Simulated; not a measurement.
# What r²SCAN and CCSD(T) cost for C3H3BClNO

C3H3BClNO (SMILES Bc1ncc(Cl)o1) has 10 atoms, and is taken here as neutral and with spin multiplicity 1. A run at the CCSD(T)/def2-SVP level (117 basis functions) needed 9.6 s, on 2 threads of an Intel Xeon 6975P-C (Granite Rapids). Every run below took under ten seconds.

Neighbour distances include: C–Cl 1.70 Å, C–O 1.34 to 1.41 Å, C–N 1.33 to 1.36 Å, C–C 1.39 Å. Single points, computed with an electronic-structure code. Hardware for each run: 2 threads of an Intel Xeon 6975P-C (Granite Rapids).

| Method | Basis | Energy (hartree) | Correlation energy (hartree) | Wall time | Notes |
| --- | --- | --- | --- | --- | --- |
| MP2 | def2-TZVPP (270 functions) | −730.09255 | −1.18435 | 6.6 s | 11 frozen orbitals |
| CCSD(T) | def2-SVP (117 functions) | −729.45845 | −1.02004 | 9.6 s | 11 frozen orbitals |

No cost ratio is given, since the runs differ in settings.

Another geometry was used too. Neighbour distances include: C–Cl 1.69 Å, C–O 1.33 to 1.37 Å, C–N 1.31 to 1.34 Å, C–C 1.38 Å. Single point, run with an electronic-structure code. Settings: def2-SVP (117 functions); no search from other starts. r²SCAN-D4 took 1.2 s on 2 threads of an Intel Xeon 6975P-C (Granite Rapids). Result: energy −730.58225 hartree, HOMO–LUMO gap 3.57 eV.

The CCSD(T)/def2-SVP run was launched with `dft run input.yaml --threads 2 --pin off --max-ram 5220MiB --events-out events.jsonl --progress --plain --runs-dir runs`.

Each time is the wall time of a single run on a host shared with other jobs, which makes it rough. The program was a development build of December 2026, and later builds may differ in speed. Unless noted, its times include a search for a lower state from other starts. Results belong to these settings; their convergence is not shown here.
